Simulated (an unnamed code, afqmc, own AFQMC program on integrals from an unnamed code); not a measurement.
# How long does AFQMC/CISD take for Si2H3?

Si2H3 has 5 atoms, and is taken here with a charge of +1 and with spin multiplicity 1. A run at the AFQMC/CISD/aug-cc-pVDZ level (81 basis functions) needed 2.0 min in afqmc, on one NVIDIA H100 GPU and 2 threads of an AMD EPYC 7R13 (Zen 3), building on an earlier run.

Neighbour distances: Si–Si 2.28 Å, Si–H 1.49 to 1.53 Å. Single points, computed with the unnamed code.

| Method | Basis | Energy (hartree) | Correlation energy (hartree) | Hardware | Notes |
| --- | --- | --- | --- | --- | --- |
| PBE | cc-pVDZ (51 functions) | −580.06556 | – | 1 thread, Arm Neoverse V1 | unrestricted |
| r²SCAN | cc-pVDZ (51 functions) | −580.30951 | – | 1 thread, Arm Neoverse V1 | unrestricted; also forces |
| HF | cc-pVDZ (51 functions) | −579.24068 | – | 1 thread, Arm Neoverse V1 | unrestricted |
| B3LYP | cc-pVDZ (51 functions) | −580.41327 | – | 1 thread, Arm Neoverse V1 | unrestricted |
| BHLYP | cc-pVDZ (51 functions) | −580.37517 | – | 1 thread, Arm Neoverse V1 | unrestricted |
| r²SCAN0 | cc-pVDZ (51 functions) | −580.30344 | – | 1 thread, Arm Neoverse V1 | unrestricted |
| B2PLYP | cc-pVDZ (51 functions) | −580.11459 | – | 1 thread, Arm Neoverse V1 | 10 frozen orbitals; unrestricted |
| MP2 | cc-pVDZ (51 functions) | −579.38518 | −0.15420 | 1 thread, Arm Neoverse V1 | 10 frozen orbitals; also forces |
| RPA@PBE | cc-pVDZ (51 functions) | −579.54826 | −0.33256 | 1 thread, Arm Neoverse V1 | 10 frozen orbitals; unrestricted |
| CCSD(T) | cc-pVDZ (51 functions) | −579.43426 | −0.19358 | 1 thread, Arm Neoverse V1 | 10 frozen orbitals; unrestricted; also forces |
| CCSD(T) | def2-TZVPPD (147 functions) | −579.49254 | −0.24350 | 1 × NVIDIA H100 + 1 thread, AMD EPYC 7R13 (Zen 3) | 10 frozen orbitals |
| CCSDT(Q) | cc-pVDZ (51 functions) | −579.43651 | −0.20553 | 1 thread, Arm Neoverse V1 | 10 frozen orbitals |

No ratio to PBE/cc-pVDZ is drawn for the higher levels, because of different hardware or settings or searches for a lower state. ⟨S²⟩ of the unrestricted determinant reaches 0.73, against 0.00 for a pure spin state. The T1 diagnostic reaches 0.086, so coupled cluster is less dependable here than usual.

The geometry is the same as above. Single point, run with afqmc (an in-house AFQMC program). Settings: aug-cc-pVDZ (81 functions); unrestricted; 10 correlated electrons; integrals made beforehand. AFQMC/CISD (phaseless, with the CISD trial state; statistical error 0.17 millihartree; time includes a release of the constraint) took 2.0 min on one NVIDIA H100 GPU and 2 threads of an AMD EPYC 7R13 (Zen 3). Result: energy −579.44516 hartree.

The AFQMC/CISD/aug-cc-pVDZ run was launched with `afqmc ham --method phaseless --trial cisd --walkers 3200 --populations 20 --least-time 60 --time-step 0.005 --steps-per-block 50 --equilibration-blocks 28 --max-blocks 4000 --target-error 0.00019 --factor-cut 1e-05 --start spin_pure --seed 9222 --release-times 0.24,0.51,0.99,1.62,2.4 --release-step 0.03 --release-every 3 --taylor-order 6`.

Times are wall-clock times, each measured once on a host shared with other jobs, which makes it rough. Other jobs may have used the GPU too. The unnamed code was a development build of December 2026. The results hold for the settings shown, and need not be converged.
